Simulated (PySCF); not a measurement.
# How long does PBE0 take for C2H8Ge2Si?

C2H8Ge2Si (SMILES C#[C][GeH2][GeH2][SiH3]) has 13 atoms, and is taken here as neutral and with spin multiplicity 1. An NMR calculation at the PBE0/pcSseg-1 level (180 basis functions) finished in 69 s in PySCF, on 1 thread of an Arm Neoverse N1.

Neighbour distances include: Ge–Ge 2.40 Å, Ge–Si 2.35 Å, Ge–C 1.90 Å, C–C 1.20 Å. NMR calculations with field gradients, computed with PySCF 2.14.0 (with in-house routines). Settings: density fitting.

| Method | Basis | Mean C shielding (ppm) | Mean H shielding (ppm) | HOMO–LUMO gap (eV) | Wall time | Hardware | Notes |
| --- | --- | --- | --- | --- | --- | --- | --- |
| OPBE | pcSseg-0 (97 functions) | 100.9 | 29.75 | 5.91 | 16 s | 1 thread, Arm Neoverse V2 | continuum solvent, methanol |
| PBE0 | pcSseg-1 (180 functions) | 91.5 | 28.14 | 7.35 | 69 s | 1 thread, Arm Neoverse N1 | also fields on a grid |

No ratio is drawn from the two times, since the runs differ in hardware and settings.

Times are wall-clock times, each measured once on a host shared with other jobs, which makes it rough. Results belong to these settings; their convergence is not shown here.
